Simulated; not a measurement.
# CH3FOS2 at 2 levels of theory: results, times and hardware

CH3FOS2 (SMILES COS(F)=S) has 8 atoms, and is taken here as neutral and with spin multiplicity 1. A run at the r²SCAN-D4/def2-SVP level (93 basis functions) took 2.6 s, on 1 thread of an Arm Neoverse V2. Every run below took under ten seconds.

Neighbour distances include: S–S 1.88 Å, S–F 1.73 Å, S–O 1.63 Å, C–O 1.41 Å. Single points, run with an electronic-structure code. Each run used 1 thread of an Arm Neoverse V2.

| Method | Basis | Energy (hartree) | Wall time | Notes |
| --- | --- | --- | --- | --- |
| r²SCAN-D4 | def2-SVP (93 functions) | −1010.72952 | 2.6 s | no search from other starts |
| HF | STO-3G (36 functions) | −997.20522 | 0.22 s |  |

No cost ratio is given, since the runs differ in settings.

The r²SCAN-D4/def2-SVP run was launched with `dft run input.yaml --threads 1 --pin off --max-ram 2610MiB --events-out events.jsonl --progress --plain --runs-dir runs`.

Each time is the wall time of a single run on a host shared with other jobs, which makes it rough. The times of the program are those of a development build of December 2026. Unless noted, its times include a search for a lower state from other starts. Results belong to these settings; their convergence is not shown here.
